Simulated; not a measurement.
# How long does r²SCAN take for B2SiNH3?

B2SiNH3 (SMILES B=BN=[SiH2]) has 7 atoms, and is taken here as neutral and with spin multiplicity 1. A run at the r²SCAN-D4/def2-SVP level (75 basis functions) finished in 2.2 s, on 1 thread of an Arm Neoverse V1. Every run below took under ten seconds.

Neighbour distances include: Si–N 1.62 Å, B–N 1.33 Å, B–B 1.49 Å, Si–H 1.45 Å. Single points, run with an electronic-structure code. Each run used 1 thread of an Arm Neoverse V1.
- r²SCAN-D4 (def2-SVP, 75 functions; no search from other starts): 2.2 s; energy −395.36616 hartree
- HF (STO-3G, 27 functions): 0.24 s; energy −389.63663 hartree

No cost ratio is given, since the runs differ in settings.

The r²SCAN-D4/def2-SVP run was launched with `dft run input.yaml --threads 1 --pin off --max-ram 2610MiB --events-out events.jsonl --progress --plain --runs-dir runs`.

Times are wall-clock times, each measured once on a shared host, where other jobs can slow it. The times of the program are those of a development build of December 2026. Unless noted, its times include a search for a lower state from other starts. Results belong to these settings; their convergence is not shown here.
